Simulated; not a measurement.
# The cost of calculations on Li3Sn

The system is a crystal of composition Li3Sn. A relaxation of cell and atoms at the r²SCAN level (8 atoms, 6×6×8 k mesh) took 1.8 min, on 1 thread of an Arm Neoverse V1. Every run below took under five minutes.

Starting cell: 8 atoms, space group P6_3/mmc, edges of 5.879, 5.879 and 4.719 Å, angles of 90°, 90° and 120°, 17.66 Å³ per atom. Relaxations of cell and atoms, run with an electronic-structure code. Settings: a 6×6×8 k mesh; no spin polarisation. Each one ran with 1 thread of an Arm Neoverse V1.

| Method | Basis | Relaxed volume (Å³/atom) | Gap (eV) | Wall time |
| --- | --- | --- | --- | --- |
| PBE | PAW, 420 eV | 18.51 | none | 44 s |
| r²SCAN | PAW, 500 eV | 18.50 | none | 1.8 min |

No cost ratio is given, since the runs differ in settings.

The r²SCAN run was launched with `dft run input.yaml --threads 1 --pin off --max-ram 2560MiB --backend cpu --events-out ev --progress --plain --runs-dir out`.

Times are wall-clock times, each measured once on a shared host, where other jobs can slow it. The times of the program are those of a development build of December 2026. The results hold for the settings shown, and need not be converged.
